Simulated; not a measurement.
# Timings for GeNO: PBE, CCSDT(Q) and more

GeNO has 3 atoms, and is taken here with a charge of +1 and with spin multiplicity 3, which need not be its ground state. A run at the CCSDT(Q)/cc-pVDZ level (55 basis functions) took 3.0 min, on 1 thread of an Intel Xeon at 2.5 GHz. Every run below took under five minutes.

Neighbour distances: Ge–N 1.96 Å, N–O 1.19 Å. Single points, run with an electronic-structure code.

| Method | Basis | Energy (hartree) | Correlation energy (hartree) | Wall time | Hardware | Notes |
| --- | --- | --- | --- | --- | --- | --- |
| PBE | cc-pVDZ (55 functions) | −2206.12834 | – | 7.5 s | 1 thread, Intel Xeon at 2.5 GHz | unrestricted |
| r²SCAN | cc-pVDZ (55 functions) | −2206.48461 | – | 14 s | 1 thread, Intel Xeon at 2.5 GHz | unrestricted |
| HF | cc-pVDZ (55 functions) | −2204.27967 | – | 19 s | 1 thread, Intel Xeon at 2.5 GHz | unrestricted |
| B3LYP | cc-pVDZ (55 functions) | −2206.60523 | – | 6.5 s | 1 thread, Intel Xeon at 2.5 GHz | unrestricted |
| PBE0 | cc-pVDZ (55 functions) | −2206.15641 | – | 6.5 s | 1 thread, Intel Xeon at 2.5 GHz | unrestricted |
| ωB97M-V | cc-pVDZ (55 functions) | −2206.41287 | – | 19 s | 1 thread, Intel Xeon at 2.5 GHz | unrestricted |
| B2PLYP | cc-pVDZ (55 functions) | −2206.03710 | – | 13 s | 1 thread, Intel Xeon at 2.5 GHz | 16 frozen orbitals; unrestricted |
| MP2 | cc-pVDZ (55 functions) | −2204.67628 | −0.39661 | 31 s | 1 thread, Intel Xeon at 2.5 GHz | 11 frozen orbitals; unrestricted; also forces |
| RPA@PBE | cc-pVDZ (55 functions) | −2204.85313 | −0.62272 | 13 s | 1 thread, Intel Xeon at 2.5 GHz | 16 frozen orbitals; unrestricted |
| CCSD(T) | cc-pVDZ (55 functions) | −2204.69893 | −0.41926 | 58 s | 1 thread, Intel Xeon at 2.5 GHz | 16 frozen orbitals; unrestricted |
| CCSD(T) | cc-pVTZ (103 functions) | −2204.89796 | −0.52441 | 31 s | 1 × NVIDIA H100 + 2 threads, AMD EPYC 7R13 (Zen 3) | 16 frozen orbitals; restricted open-shell; also forces |
| CCSDT(Q) | cc-pVDZ (55 functions) | −2204.70381 | −0.42414 | 3.0 min | 1 thread, Intel Xeon at 2.5 GHz | 16 frozen orbitals; unrestricted |

No ratio to PBE/cc-pVDZ is drawn for the higher levels, because of different hardware or settings or searches for a lower state. CCSDT(Q)/cc-pVDZ lies 4.88 millihartree below CCSD(T)/cc-pVDZ. The T1 diagnostic reaches 0.053, so coupled cluster is less dependable here than usual.

Another geometry was used too. Neighbour distances: Ge–N 1.74 Å, N–O 1.19 Å. Single points, computed with an electronic-structure code. Settings: cc-pVDZ (55 functions). Each run used 1 thread of an Intel Xeon Platinum 8259CL (Cascade Lake).

| Method | Energy (hartree) | Wall time | Notes |
| --- | --- | --- | --- |
| PBE | −2206.13412 | 2.5 s | unrestricted |
| SC-NEVPT2(2,4) | −2204.68410 | 3.2 s | frozen core; restricted open-shell; no search from other starts; also forces |

No cost ratio is given, since the runs differ in settings.

The CCSDT(Q)/cc-pVDZ run was launched with `dft run in.yaml --threads 1 --pin off --events-out ev --progress --plain --max-ram 2393MiB`.

Times are wall-clock times, each measured once on a shared host, where other jobs can slow it. Other jobs may have used the GPU too. The times of the program are those of a development build of December 2026. Unless noted, its times include a search for a lower state from other starts. The results hold for the settings shown, and need not be converged.
